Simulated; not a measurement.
C3H5AlO4: results and run times by method

C3H5AlO4 has 13 atoms, and is taken here as neutral and with spin multiplicity 1. A run at the r²SCAN-D4/def2-SVP level (141 basis functions) finished in 3.9 s, on 2 threads of an Arm Neoverse V1. Every run below took under ten seconds.

Neighbour distances include: Al–O 1.64 to 1.94 Å, C–O 1.20 to 1.42 Å, C–C 1.36 to 1.43 Å, Al–H 1.51 Å. Single points, computed with an electronic-structure code. Hardware for each run: 2 threads of an Arm Neoverse V1.

Method     Basis                     Energy (hartree)  HOMO–LUMO gap (eV)  Wall time  Notes
r²SCAN-D4  def2-SVP (141 functions)  −660.15556        4.31                3.9 s      no search from other starts
HF         STO-3G (49 functions)     −649.57534        –                   0.32 s

No ratio is drawn from the two times, since the runs differ in settings.

The r²SCAN-D4/def2-SVP run was launched with:
    dft run input.yaml --threads 2 --pin off --max-ram 6090MiB --events-out events.jsonl --progress --plain --runs-dir runs

Times are wall-clock times, each measured once on a host shared with other jobs, which makes it rough. The times of the program are those of a development build of December 2026. Unless noted, its times include a search for a lower state from other starts. Results belong to these settings; their convergence is not shown here.
